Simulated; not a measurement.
How long does MP2 take for Al2Si5?

Al2Si5 has 7 atoms, and is taken here as neutral and with spin multiplicity 5, which need not be its ground state. A run at the MP2/def2-TZVP level (259 basis functions) needed 13 s, on 4 threads of an Arm Neoverse V2, building on an earlier run.

Neighbour distances: Si–Si 2.36 to 2.51 Å, Al–Si 2.48 to 2.82 Å. Single points, computed with an electronic-structure code. Settings: unrestricted; no search from other starts. Each one ran with 4 threads of an Arm Neoverse V2.

Method     Basis                      Energy (hartree)  Correlation energy (hartree)  Wall time  Notes
LDA        def2-TZVP (259 functions)  −1924.52151       –                             3.7 s      started from an earlier run
PBE-D4     def2-TZVP (259 functions)  −1931.36692       –                             8.0 s      started from an earlier run
r²SCAN-D4  def2-TZVP (259 functions)  −1932.14717       –                             23 s       started from an earlier run
HF         STO-3G (63 functions)      −1905.76201       –                             0.80 s
PBE0-D4    def2-TZVP (259 functions)  −1931.51454       –                             22 s       started from an earlier run
MP2        def2-TZVP (259 functions)  −1929.09992       −0.69922                      13 s       35 frozen orbitals; started from an earlier run

No ratio to PBE-D4/def2-TZVP is drawn for r²SCAN-D4/def2-TZVP, PBE0-D4/def2-TZVP or MP2/def2-TZVP, because of a start from an earlier run. ⟨S²⟩ of the unrestricted determinant reaches 6.37, against 6.00 for a pure spin state.

The MP2/def2-TZVP run was launched with:
    dft run in.yaml --threads 4 --pin off --events-out ev --progress --plain --max-ram 4787MiB

Times are wall-clock times, each measured once on a host shared with other jobs, which makes it rough. The program was a development build of December 2026, and later builds may differ in speed. The results hold for the settings shown, and need not be converged.
